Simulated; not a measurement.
# Timings for Ga2H4F2: PBE, PBE0 and more

Ga2H4F2 has 8 atoms, and is taken here with a charge of +1 and with spin multiplicity 2. A run at the PBE0-D4/def2-TZVP level (182 basis functions) took 5.5 s, on 4 threads of an Arm Neoverse V2, building on an earlier run.

Neighbour distances: Ga–Ga 3.00 Å, Ga–F 1.94 Å, Ga–H 1.55 Å. Single points, run with an electronic-structure code. Settings: def2-TZVP (182 functions); unrestricted; no search from other starts; started from an earlier run. Hardware for each run: 4 threads of an Arm Neoverse V2.

| Method | Energy (hartree) | Wall time |
| --- | --- | --- |
| PBE-D4 | −4050.84183 | 3.1 s |
| r²SCAN-D4 | −4051.51712 | 7.5 s |
| PBE0-D4 | −4050.90411 | 5.5 s |

No ratio to PBE-D4 is drawn for r²SCAN-D4 or PBE0-D4, because of a start from an earlier run.

The PBE0-D4 run was launched with `dft run in.yaml --threads 4 --pin off --events-out ev --progress --plain --max-ram 3916MiB`.

Times are wall-clock times, each measured once on a shared host, where other jobs can slow it. The program was a development build of December 2026, and later builds may differ in speed. The results hold for the settings shown, and need not be converged.
